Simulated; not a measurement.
# How long does r²SCAN take for SnSi2HCl?

SnSi2HCl (SMILES [SiH]#[Si][Sn][Cl]) has 5 atoms, and is taken here as neutral and with spin multiplicity 1. A run at the r²SCAN-D4/def2-SVP level (85 basis functions) finished in 1.1 s, on 1 thread of an AMD EPYC 9R45 (Zen 5). Every run below took under ten seconds.

Neighbour distances: Sn–Cl 2.44 Å, Sn–Si 2.49 Å, Si–Si 2.22 Å, Si–H 1.50 Å. Single points, run with an electronic-structure code. Each run used 1 thread of an AMD EPYC 9R45 (Zen 5).
- r²SCAN-D4 (def2-SVP, 85 functions; no search from other starts; core potential): 1.1 s; energy −1253.72278 hartree, HOMO–LUMO gap 1.63 eV
- HF (STO-3G, 55 functions): 0.66 s; energy −6989.56398 hartree

No cost ratio is given, since the runs differ in settings.

The r²SCAN-D4/def2-SVP run was launched with `dft run input.yaml --threads 1 --pin off --max-ram 2610MiB --events-out events.jsonl --progress --plain --runs-dir runs`.

Each time is the wall time of a single run on a host shared with other jobs, which makes it rough. The program was a development build of December 2026, and later builds may differ in speed. Unless noted, its times include a search for a lower state from other starts. Results belong to these settings; their convergence is not shown here.
